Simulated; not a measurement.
# C2H2B at 6 levels of theory: results, times and hardware

C2H2B has 5 atoms, and is taken here as neutral and with spin multiplicity 2. A run at the CCSD(T)/def2-TZVPP level (121 basis functions) finished in 46 s, on 2 threads of an Intel Xeon Platinum 8488C (Sapphire Rapids). Every run below took under five minutes.

Neighbour distances: B–C 1.37 to 1.39 Å, C–H 1.07 Å. Single points, computed with an electronic-structure code. Settings: def2-TZVPP (121 functions); unrestricted. Each one ran with 2 threads of an Intel Xeon Platinum 8488C (Sapphire Rapids).

| Method | Energy (hartree) | Correlation energy (hartree) | Wall time | Notes |
| --- | --- | --- | --- | --- |
| PBE-D4 | −101.94561 | – | 31 s |  |
| r²SCAN-D4 | −102.02518 | – | 45 s |  |
| B3LYP-D4 | −102.09983 | – | 64 s |  |
| PBE0-D4 | −101.94801 | – | 68 s |  |
| ωB97M-V | −102.02995 | – | 1.9 min |  |
| CCSD(T) | −101.83417 | −0.39215 | 46 s | 3 frozen orbitals |

No ratio to PBE-D4 is drawn for the higher levels, because of different settings or searches for a lower state. ⟨S²⟩ of the unrestricted determinant reaches 1.71, against 0.75 for a pure spin state. The T1 diagnostic reaches 0.064, so coupled cluster is less dependable here than usual.

The CCSD(T) run was launched with `dft run in.yaml --threads 2 --pin off --events-out ev --progress --plain --max-ram 4352MiB`.

Each time is the wall time of a single run on a shared host, where other jobs can slow it. The times of the program are those of a development build of December 2026. Unless noted, its times include a search for a lower state from other starts. Results belong to these settings; their convergence is not shown here.
